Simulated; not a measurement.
# C6H9Br at 2 levels of theory: results, times and hardware

C6H9Br (SMILES BrC=CCC1CC1) has 16 atoms, and is taken here as neutral and with spin multiplicity 1. A run at the r²SCAN-D4/def2-SVP level (161 basis functions) finished in 2.3 s, on 4 threads of an Arm Neoverse V1. Every run below took under ten seconds.

Neighbour distances: C–Br 1.90 Å, C–C 1.32 to 1.52 Å, C–H 1.08 to 1.09 Å. Single points, run with an electronic-structure code. Each one ran with 4 threads of an Arm Neoverse V1.

| Method | Basis | Energy (hartree) | Wall time | Notes |
| --- | --- | --- | --- | --- |
| r²SCAN-D4 | def2-SVP (161 functions) | −2807.52260 | 2.3 s | no search from other starts |
| HF | STO-3G (57 functions) | −2774.27845 | 0.26 s |  |

No cost ratio is given, since the runs differ in settings.

The r²SCAN-D4/def2-SVP run was launched with `dft run input.yaml --threads 4 --pin off --max-ram 7830MiB --events-out events.jsonl --progress --plain --runs-dir runs`.

Times are wall-clock times, each measured once on a shared host, where other jobs can slow it. The times of the program are those of a development build of December 2026. Unless noted, its times include a search for a lower state from other starts. Results belong to these settings; their convergence is not shown here.
